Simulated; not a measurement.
# Na2LiScF6 at 2 levels of theory: results, times and hardware

The system is a crystal of composition Na2LiScF6. A run at the r²SCAN level (10 atoms, 6×6×6 k mesh) took 50 s, on 2 threads of an Arm Neoverse N1.

Cell: 10 atoms, space group Fm-3m, edges of 5.682 Å, angles of 60°, 12.97 Å³ per atom. Single points with forces, stress, Bader charges and fields on a grid, computed with an electronic-structure code. Settings: plane waves to 500 eV with PAW; a 6×6×6 k mesh; no spin polarisation. Hardware for each run: 2 threads of an Arm Neoverse N1.
- PBE: 46 s; gap 6.07 eV, pressure −0.3 GPa, largest force 0.065 eV/Å
- r²SCAN: 50 s; gap 6.93 eV, pressure −3.1 GPa, largest force 0.151 eV/Å

No ratio is drawn from the two times, since the runs differ in settings. From PBE to r²SCAN the gap goes from 6.07 to 6.93 eV.

The r²SCAN run was launched with `dft run input.yaml --threads 2 --pin off --max-ram 4096MiB --backend cpu --events-out ev --progress --plain --runs-dir out`.

Each time is the wall time of a single run on a shared host, where other jobs can slow it. The times of the program are those of a development build of December 2026. Gaps are read on the k mesh, which can miss the band edges. The results hold for the settings shown, and need not be converged.
